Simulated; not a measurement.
# The cost of calculations on MoN2H4O2

MoN2H4O2 (SMILES [NH]=[Mo](=[NH])([OH])[OH]) has 9 atoms, and is taken here as neutral and with spin multiplicity 1. A run at the CCSD(T)/def2-TZVPP level (236 basis functions) needed 4.3 min, on 4 threads of an Arm Neoverse V1.

Neighbour distances: Mo–O 1.89 Å, Mo–N 1.72 to 1.73 Å, O–H 0.96 Å, N–H 1.01 Å. Single points, computed with an electronic-structure code. Settings: core potential. Hardware for each run: 4 threads of an Arm Neoverse V1.

| Method | Basis | Energy (hartree) | Correlation energy (hartree) | HOMO–LUMO gap (eV) | Dipole (D) | Wall time | Notes |
| --- | --- | --- | --- | --- | --- | --- | --- |
| BLYP-D4 | def2-TZVPP (236 functions) | −330.77351 | – | 4.33 | – | 2.2 s |  |
| revPBE-D4 | def2-TZVPP (236 functions) | −330.82243 | – | 4.37 | – | 2.1 s |  |
| B97M-V | def2-TZVPP (236 functions) | −330.74433 | – | 4.83 | – | 9.0 s |  |
| r²SCAN-D4 | def2-TZVPP (236 functions) | −330.72364 | – | 4.72 | 1.38 | 4.6 s | also forces |
| CAM-B3LYP-D4 | def2-TZVPP (236 functions) | −330.65607 | – | 8.94 | – | 3.1 s |  |
| HSE06-D4 | def2-TZVPP (236 functions) | −330.48889 | – | 5.73 | – | 3.1 s |  |
| PBE0-D4 | def2-TZVPP (236 functions) | −330.50147 | – | 6.51 | – | 2.9 s |  |
| B2PLYP | def2-TZVPP (236 functions) | −330.54953 | – | – | – | 6.0 s | 4 frozen orbitals |
| MP2 | def2-QZVPP (429 functions) | −330.28667 | −1.64185 | – | – | 19 s | 4 frozen orbitals |
| RPA@PBE | def2-TZVPP (236 functions) | −330.71504 | −2.17029 | – | – | 6.0 s | 4 frozen orbitals |
| CCSD(T) | def2-TZVPP (236 functions) | −330.16592 | −1.53864 | – | – | 4.3 min | 4 frozen orbitals |

On like hardware and at like settings, B2PLYP/def2-TZVPP took about 2.7 times as long as BLYP-D4/def2-TZVPP, RPA@PBE/def2-TZVPP about 2.7 times and CCSD(T)/def2-TZVPP about 120 times. No ratio to BLYP-D4/def2-TZVPP is drawn for r²SCAN-D4/def2-TZVPP or MP2/def2-QZVPP, since the runs differ in settings.

Neighbour distances at the start: Mo–O 1.80 Å, Mo–N 1.74 Å, O–H 0.96 Å, N–H 1.01 Å. Geometry optimisations, computed with an electronic-structure code. Settings: def2-SVP (107 functions); no search from other starts; core potential.

| Method | Energy (hartree) | HOMO–LUMO gap (eV) | Dipole (D) | Wall time | Hardware |
| --- | --- | --- | --- | --- | --- |
| r²SCAN-D4 | −330.37255 | 4.65 | 1.34 | 79 s | 2 threads, Intel Xeon Platinum 8259CL (Cascade Lake) |
| B3LYP-D4 | −330.48712 | 5.99 | 1.43 | 29 s | 4 threads, Arm Neoverse V1 |

No ratio is drawn from the two times, since the runs differ in hardware.

The CCSD(T)/def2-TZVPP run was launched with `dft run in.yaml --threads 4 --pin off --events-out ev --progress --plain --max-ram 10444MiB`.

Times are wall-clock times, each measured once on a host shared with other jobs, which makes it rough. The program was a development build of December 2026, and later builds may differ in speed. Unless noted, its times include a search for a lower state from other starts. The results hold for the settings shown, and need not be converged.
